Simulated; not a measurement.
# Rh3CdAs at 2 levels of theory: results, times and hardware

The system is a crystal of composition Rh3CdAs. A relaxation of cell and atoms at the r²SCAN level (5 atoms, 6×6×6 k mesh) took 48 s, on 1 thread of an Arm Neoverse V2.

Starting cell: 5 atoms, space group Pm-3m, edges of 4.223 Å, angles of 90°, 15.06 Å³ per atom. Relaxation of cell and atoms, run with an electronic-structure code. Settings: plane waves to 500 eV with PAW; a 6×6×6 k mesh; no spin polarisation. r²SCAN took 48 s on 1 thread of an Arm Neoverse V2. Result: relaxed volume 18.23 Å³/atom, no gap.

Starting cell: 5 atoms, space group Pm-3m, edges of 4.183 Å, angles of 90°, 14.64 Å³ per atom. Relaxation of cell and atoms, run with an electronic-structure code. Settings: plane waves to 420 eV with PAW; a 6×6×6 k mesh; no spin polarisation. PBEsol took 31 s on 1 thread of an Arm Neoverse V1. Result: relaxed volume 17.93 Å³/atom, no gap.

The r²SCAN run was launched with `dft run input.yaml --threads 1 --pin off --max-ram 2560MiB --backend cpu --events-out ev --progress --plain --runs-dir out`.

Each time is the wall time of a single run on a host shared with other jobs, which makes it rough. The times of the program are those of a development build of December 2026. Results belong to these settings; their convergence is not shown here.
